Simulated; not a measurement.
# The cost of calculations on CH4BO

CH4BO has 7 atoms, and is taken here as neutral and with spin multiplicity 2. A run at the CCSD(T)/def2-TZVPP level (149 basis functions) took 39 s, on 2 threads of an Intel Xeon Platinum 8175M (Skylake).

Neighbour distances include: C–O 1.34 Å, B–C 1.50 Å, O–H 0.96 Å, C–H 1.09 Å. The geometry need not be a minimum. Single points, run with an electronic-structure code. Settings: def2-TZVPP (149 functions); unrestricted. Hardware for each run: 2 threads of an Intel Xeon Platinum 8175M (Skylake).

| Method | Energy (hartree) | Correlation energy (hartree) | Wall time | Notes |
| --- | --- | --- | --- | --- |
| PBE-D4 | −140.40061 | – | 1.9 s |  |
| r²SCAN-D4 | −140.49812 | – | 3.1 s |  |
| B3LYP-D4 | −140.59405 | – | 2.5 s |  |
| PBE0-D4 | −140.41206 | – | 2.4 s |  |
| ωB97M-V | −140.51411 | – | 6.0 s |  |
| CCSD(T) | −140.28545 | −0.53595 | 39 s | 3 frozen orbitals |

No ratio to PBE-D4 is drawn for the higher levels, because of different settings or searches for a lower state.

The CCSD(T) run was launched with `dft run in.yaml --threads 2 --pin off --events-out ev --progress --plain --max-ram 4352MiB`.

Times are wall-clock times, each measured once on a shared host, where other jobs can slow it. The times of the program are those of a development build of December 2026. Unless noted, its times include a search for a lower state from other starts. Results belong to these settings; their convergence is not shown here.
